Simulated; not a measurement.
# The cost of calculations on In2SbN

The system is a crystal of composition In2SbN. A run at the HSE06 level (8 atoms, 4×2×2 k mesh) needed 2.7 min, on 4 threads of an Intel Xeon Platinum 8488C (Sapphire Rapids). Every run below took under five minutes.

Cell: 8 atoms, space group Pmc2_1, edges of 4.000, 7.159 and 6.655 Å, angles of 90°, 23.82 Å³ per atom. Single points with forces, stress and bands on a path, run with an electronic-structure code. Settings: no spin polarisation. Each run used 4 threads of an Intel Xeon Platinum 8488C (Sapphire Rapids).

| Method | Basis | k mesh | Gap (eV) | Pressure (GPa) | Largest force (eV/Å) | Wall time |
| --- | --- | --- | --- | --- | --- | --- |
| PBE | PAW, 420 eV | 6×4×4 | none | 2.2 | 0.125 | 24 s |
| r²SCAN | PAW, 500 eV | 6×4×4 | none | 0.0 | 0.002 | 21 s |
| HSE06 | PAW, 420 eV | 4×2×2 | none | −0.5 | 0.067 | 2.7 min |

No ratio to PBE is drawn for r²SCAN or HSE06, since the runs differ in settings.

Starting cell: 8 atoms, space group Pmc2_1, edges of 3.844, 7.505 and 6.803 Å, angles of 90°, 24.53 Å³ per atom. Relaxation of cell and atoms, run with an electronic-structure code. Further output: fields on a grid. Settings: plane waves to 500 eV with PAW; a 6×4×4 k mesh; no spin polarisation. r²SCAN took 3.3 min on 4 threads of an Intel Xeon Platinum 8488C (Sapphire Rapids). Result: relaxed volume 23.82 Å³/atom, no gap.

The HSE06 run was launched with `dft run input.yaml --threads 4 --pin off --max-ram 6451MiB --backend cpu --events-out ev --progress --plain --runs-dir out`.

Times are wall-clock times, each measured once on a host shared with other jobs, which makes it rough. The program was a development build of December 2026, and later builds may differ in speed. The 4×2×2 mesh is coarse, and a denser one would cost more. The results hold for the settings shown, and need not be converged.
